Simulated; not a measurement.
The cost of calculations on C40H42S6Si2

C40H42S6Si2 has 90 atoms, and is taken here with a charge of +1 and with spin multiplicity 2. A run at the PBE0-D4/def2-SVP level (914 basis functions) finished in 33 s, on one NVIDIA H100 GPU and 5 threads of an AMD EPYC 7R13 (Zen 3). Every run below took under a minute.

Neighbour distances: C–S 1.75 to 1.76 Å, Si–C 1.85 to 1.89 Å, C–C 1.24 to 1.50 Å, C–H 1.10 to 1.11 Å. Single points, run with an electronic-structure code. Settings: def2-SVP (914 functions); unrestricted; no search from other starts; density fitting. Each run used one NVIDIA H100 GPU and 5 threads of an AMD EPYC 7R13 (Zen 3).

Method   Energy (hartree)  Wall time  Notes
PBE-D4   −4512.27306       18 s       started from an earlier run
PBE0-D4  −4512.65704       33 s

No ratio is drawn from the two times, since the runs differ in settings.

The PBE0-D4 run was launched with:
    dft run in.yaml --threads 5 --pin off --events-out ev --progress --plain --max-ram 66560MiB --backend cuda --devices 0, --max-vram 37GiB

Each time is the wall time of a single run on a shared host, where other jobs can slow it. Other jobs may have used the GPU too. The times of the program are those of a development build of December 2026. The results hold for the settings shown, and need not be converged.
